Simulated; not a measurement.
# Timings for C2H5BCl: PBE, CCSD(T) and more

C2H5BCl has 9 atoms, and is taken here with a charge of +1 and with spin multiplicity 1. A run at the CCSD(T)/def2-TZVPP level (205 basis functions) needed 49 s, on 2 threads of an AMD EPYC 7B13 (Zen 3). Every run below took under a minute.

Neighbour distances include: B–Cl 1.74 Å, C–C 1.44 Å, B–C 1.53 Å, C–H 1.09 to 1.12 Å. Single points, computed with an electronic-structure code. Settings: def2-TZVPP (205 functions). Each run used 2 threads of an AMD EPYC 7B13 (Zen 3).

| Method | Energy (hartree) | Correlation energy (hartree) | HOMO–LUMO gap (eV) | Wall time | Notes |
| --- | --- | --- | --- | --- | --- |
| PBE-D4 | −563.66741 | – | – | 1.8 s |  |
| r²SCAN-D4 | −563.90773 | – | – | 3.3 s |  |
| B3LYP-D4 | −564.03672 | – | – | 2.3 s |  |
| PBE0-D4 | −563.71997 | – | 5.93 | 2.4 s |  |
| ωB97M-V | −563.92002 | – | – | 7.0 s |  |
| CCSD(T) | −563.26364 | −0.67098 | – | 49 s | 8 frozen orbitals |

With matching settings and hardware, r²SCAN-D4 took about 1.8 times as long as PBE-D4, ωB97M-V about 3.9 times and CCSD(T) about 27 times.

The CCSD(T) run was launched with `dft run in.yaml --threads 2 --pin off --events-out ev --progress --plain --max-ram 4352MiB`.

Each time is the wall time of a single run on a shared host, where other jobs can slow it. The times of the program are those of a development build of December 2026. Unless noted, its times include a search for a lower state from other starts. Results belong to these settings; their convergence is not shown here.
